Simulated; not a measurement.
# BSiSbNH8 at 4 levels of theory: results, times and hardware

BSiSbNH8 (SMILES N[BH][SbH2+][SiH3]) has 12 atoms, and is taken here with a charge of +1 and with spin multiplicity 1. A run at the CCSD(T)/def2-SVP level (112 basis functions) finished in 14 s, on 2 threads of an Intel Xeon Platinum 8375C (Ice Lake). Every run below took under a minute.

Neighbour distances include: Si–Sb 2.61 Å, B–Sb 2.28 Å, B–N 1.37 Å, Sb–H 1.69 Å. Single points, computed with an electronic-structure code. Settings: core potential. Hardware for each run: 2 threads of an Intel Xeon Platinum 8375C (Ice Lake).

| Method | Basis | Energy (hartree) | Correlation energy (hartree) | HOMO–LUMO gap (eV) | Wall time | Notes |
| --- | --- | --- | --- | --- | --- | --- |
| PBE0 | def2-TZVPD (245 functions) | −613.74571 | – | 7.24 | 9.6 s | also forces |
| MP2 | def2-TZVPP (266 functions) | −612.61327 | −0.78941 | – | 11 s | 11 frozen orbitals |
| CCSD(T) | def2-SVP (112 functions) | −612.17355 | −0.55679 | – | 14 s | 11 frozen orbitals |

No ratio to PBE0/def2-TZVPD is drawn for MP2/def2-TZVPP or CCSD(T)/def2-SVP, since the runs differ in settings.

Another geometry was used too. Neighbour distances include: Si–Sb 2.62 Å, B–Sb 2.21 Å, B–N 1.36 Å, Sb–H 1.66 Å. Single point, computed with an electronic-structure code. Settings: def2-SVP (112 functions); no search from other starts; core potential. r²SCAN-D4 took 2.1 s on 2 threads of an Intel Xeon Platinum 8375C (Ice Lake). Result: energy −613.77437 hartree, HOMO–LUMO gap 5.87 eV.

The CCSD(T)/def2-SVP run was launched with `dft run input.yaml --threads 2 --pin off --max-ram 4350MiB --events-out events.jsonl --progress --plain --runs-dir runs`.

Times are wall-clock times, each measured once on a host shared with other jobs, which makes it rough. The program was a development build of December 2026, and later builds may differ in speed. Unless noted, its times include a search for a lower state from other starts. The results hold for the settings shown, and need not be converged.
